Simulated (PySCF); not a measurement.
# C2O2Sm at 3 levels of theory: results, times and hardware

C2O2Sm has 5 atoms, and is taken here with a charge of +3 and with spin multiplicity 1. A run at the ωB97X level (89 basis functions) finished in 3.4 s in PySCF, on 2 threads of an Arm Neoverse V2, building on an earlier run. Every run below took under ten seconds.

Neighbour distances: Sm–C 2.65 Å, C–O 1.13 Å. Single points with forces, run with PySCF 2.14.0. Settings: Sm lcecp-1-SVP with ECP51, C def2-SVP, O def2-SVP (89 functions); density fitting; 5 f electrons in the core, outside the multiplicity; started from an earlier run. Each one ran with 2 threads of an Arm Neoverse V2.

| Method | Energy (hartree) | HOMO–LUMO gap (eV) | Wall time |
| --- | --- | --- | --- |
| M06-L | −259.84810 | 5.80 | 4.0 s |
| r²SCAN | −259.74867 | 5.79 | 3.6 s |
| ωB97X | −259.80996 | 12.43 | 3.4 s |

No ratio to M06-L is drawn for ωB97X, because of a start from an earlier run.

The ωB97X run was launched with `OMP_NUM_THREADS=2 python run.py`.

Each time is the wall time of a single run on a host shared with other jobs, which makes it rough. The results hold for the settings shown, and need not be converged.
